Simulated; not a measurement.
Na3 at 12 levels of theory: results, times and hardware

Na3 has 3 atoms, and is taken here as neutral and with spin multiplicity 4, which need not be its ground state. A run at the CCSD(T)/def2-TZVPP level (96 basis functions) finished in 10 s, on 2 threads of an Arm Neoverse V1, building on an earlier run. Every run below took under a minute.

No bond of normal length joins Na, Na and Na, which come within 5.66 Å. Single points, run with an electronic-structure code. Settings: unrestricted; no search from other starts; started from an earlier run. Each run used 2 threads of an Arm Neoverse V1.

Method    Basis                      Energy (hartree)  Correlation energy (hartree)  Wall time  Notes
BLYP      def2-TZVP (96 functions)   −486.83240        –                             1.8 s
PBE       def2-TZVP (96 functions)   −486.48289        –                             1.4 s
B97M-V    def2-TZVP (96 functions)   −486.71159        –                             8.0 s
r²SCAN    def2-TZVP (96 functions)   −486.73611        –                             4.1 s
HF        STO-3G (27 functions)      −479.00528        –                             0.10 s
B3LYP     def2-TZVP (96 functions)   −486.87317        –                             2.1 s
HSE06     def2-TZVP (96 functions)   −486.51240        –                             1.9 s
ωB97M-V   def2-TZVP (96 functions)   −486.77240        –                             8.0 s
PBE-QIDH  def2-TZVP (96 functions)   −486.41521        –                             2.4 s      3 frozen orbitals
MP2       def2-TZVP (96 functions)   −486.04758        −0.49273                      0.70 s     3 frozen orbitals
RPA@PBE   def2-TZVP (96 functions)   −486.31682        −0.77291                      2.2 s      3 frozen orbitals
CCSD(T)   def2-TZVPP (96 functions)  −486.07100        −0.51615                      10 s       3 frozen orbitals

No ratio to PBE/def2-TZVP is drawn for the higher levels, because of different settings or a start from an earlier run.

The CCSD(T)/def2-TZVPP run was launched with:
    dft run in.yaml --threads 2 --pin off --events-out ev --progress --plain --max-ram 4352MiB

Times are wall-clock times, each measured once on a shared host, where other jobs can slow it. The times of the program are those of a development build of December 2026. The results hold for the settings shown, and need not be converged.
